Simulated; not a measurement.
# How long does r²SCAN take for C4H9NOS?

C4H9NOS (SMILES CN(C)C(=O)CS) has 16 atoms, and is taken here as neutral and with spin multiplicity 1. A run at the r²SCAN-D4/def2-SVP level (147 basis functions) needed 2.2 s, on 4 threads of an Arm Neoverse V1.

Neighbour distances include: C–S 1.82 Å, C–O 1.22 Å, C–N 1.35 to 1.45 Å, C–C 1.52 Å. Single points, computed with an electronic-structure code. Each one ran with 4 threads of an Arm Neoverse V1.

| Method | Basis | Energy (hartree) | Wall time | Notes |
| --- | --- | --- | --- | --- |
| r²SCAN-D4 | def2-SVP (147 functions) | −685.48867 | 2.2 s | no search from other starts |
| HF | STO-3G (48 functions) | −675.59544 | 0.22 s |  |

No ratio is drawn from the two times, since the runs differ in settings.

The r²SCAN-D4/def2-SVP run was launched with `dft run input.yaml --threads 4 --pin off --max-ram 7830MiB --events-out events.jsonl --progress --plain --runs-dir runs`.

Each time is the wall time of a single run on a host shared with other jobs, which makes it rough. The times of the program are those of a development build of December 2026. Unless noted, its times include a search for a lower state from other starts. The results hold for the settings shown, and need not be converged.
